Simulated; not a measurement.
Timings for CH5FInNO: BLYP, CCSD(T) and more

CH5FInNO (SMILES C[O][In]([NH2])[F]) has 10 atoms, and is taken here as neutral and with spin multiplicity 1. A run at the CCSD(T)/def2-TZVPP level (244 basis functions) took 8.5 s, on one NVIDIA H100 GPU and 2 threads of an AMD EPYC 7R13 (Zen 3). Every run below took under ten seconds.

Neighbour distances include: In–F 1.96 Å, In–O 1.96 Å, In–N 2.00 Å, C–O 1.41 Å. Single points, run with an electronic-structure code. Settings: core potential.

Method        Basis                       Energy (hartree)  Correlation energy (hartree)  HOMO–LUMO gap (eV)  Dipole (D)  Wall time  Hardware                                            Notes
BLYP-D4       def2-TZVPP (244 functions)  −461.14147        –                             3.43                –           2.8 s      2 threads, AMD EPYC 7R13 (Zen 3)
revPBE-D4     def2-TZVPP (244 functions)  −461.20627        –                             3.57                –           2.5 s      2 threads, AMD EPYC 7R13 (Zen 3)
B97M-V        def2-TZVPP (244 functions)  −461.15790        –                             3.97                –           9.5 s      2 threads, AMD EPYC 7R13 (Zen 3)
r²SCAN-D4     def2-TZVPP (244 functions)  −461.16657        –                             4.05                2.43        5.0 s      2 threads, AMD EPYC 7R13 (Zen 3)                    also forces
CAM-B3LYP-D4  def2-TZVPP (244 functions)  −461.11975        –                             8.28                –           4.4 s      2 threads, AMD EPYC 7R13 (Zen 3)
HSE06-D4      def2-TZVPP (244 functions)  −460.92582        –                             5.14                –           4.0 s      2 threads, AMD EPYC 7R13 (Zen 3)
PBE0-D4       def2-TZVPP (244 functions)  −460.94003        –                             5.92                –           3.8 s      2 threads, AMD EPYC 7R13 (Zen 3)
PBE-QIDH      def2-TZVPP (244 functions)  −460.69786        –                             –                   –           7.5 s      2 threads, AMD EPYC 7R13 (Zen 3)                    8 frozen orbitals
MP2           def2-QZVPP (460 functions)  −460.33683        −1.42957                      –                   –           4.7 s      1 × NVIDIA H100 + 2 threads, AMD EPYC 7R13 (Zen 3)  8 frozen orbitals
RPA@PBE       def2-TZVPP (244 functions)  −460.58786        −1.77469                      –                   –           9.5 s      2 threads, AMD EPYC 7R13 (Zen 3)                    8 frozen orbitals
CCSD(T)       def2-TZVPP (244 functions)  −460.11189        −1.22008                      –                   –           8.5 s      1 × NVIDIA H100 + 2 threads, AMD EPYC 7R13 (Zen 3)  8 frozen orbitals

At the same numerical settings on the same kind of machine, PBE0-D4/def2-TZVPP took about 1.4 times as long as BLYP-D4/def2-TZVPP, PBE-QIDH/def2-TZVPP about 2.7 times and RPA@PBE/def2-TZVPP about 3.4 times. No ratio to BLYP-D4/def2-TZVPP is drawn for r²SCAN-D4/def2-TZVPP, MP2/def2-QZVPP or CCSD(T)/def2-TZVPP, since the runs differ in hardware or settings.

The CCSD(T)/def2-TZVPP run was launched with:
    dft run in.yaml --threads 2 --pin off --events-out ev --progress --plain --max-ram 22528MiB --backend cuda --devices 0, --max-vram 18GiB

Each time is the wall time of a single run on a shared host, where other jobs can slow it. Other jobs may have used the GPU too. The times of the program are those of a development build of December 2026. Unless noted, its times include a search for a lower state from other starts. Results belong to these settings; their convergence is not shown here.
